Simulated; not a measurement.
# How long does HSE06 take for MnSi48C48?

The system is a supercell of composition MnSi48C48 with a charge of +4 per cell. A run at the HSE06 level (97 atoms, 1×1×1 shifted k mesh) finished in 35 s, on one NVIDIA GB200 GPU and 8 threads of an Arm Neoverse V2. Every run below took under a minute.

Cell: 97 atoms, edges of 9.234, 10.663 and 10.076 Å, angles of 90°, 10.23 Å³ per atom. Single point with forces, populations and analysis of states, computed with an electronic-structure code. Settings: plane waves to 420 eV with PAW; a 1×1×1 shifted k mesh; spin-polarised; symmetry off. HSE06 took 35 s on one NVIDIA GB200 GPU and 8 threads of an Arm Neoverse V2. Result: largest force 0.666 eV/Å.

At one k point in this cell, the results of HSE06 may be off. The forces show that the atoms are well away from equilibrium.

Starting cell: 97 atoms, edges of 9.234, 10.663 and 10.076 Å, angles of 90°, 10.23 Å³ per atom. Its atoms' positions may differ from those above. Relaxation of the atoms, run with an electronic-structure code. Further output: populations. Settings: plane waves to 420 eV with PAW; a 1×1×1 shifted k mesh; spin-polarised; symmetry off. PBEsol took 6.6 s on one NVIDIA GB200 GPU and 8 threads of an Arm Neoverse V2. Result: gap 0.31 eV, net moment 3.00 μB.

The HSE06 run was launched with `dft run in.yaml --threads 8 --pin off --max-ram 118750MiB --runs-dir r --events-out ev --progress --plain --backend cuda --devices 0, --max-vram 170GiB`.

Each time is the wall time of a single run on a shared host, where other jobs can slow it. Other jobs may have used the GPU too. The times of the program are those of a development build of December 2026. With spin, its times can include a search for a lower state. Gaps lie between the cell's highest filled and lowest empty level on the k mesh. Results belong to these settings; their convergence is not shown here.
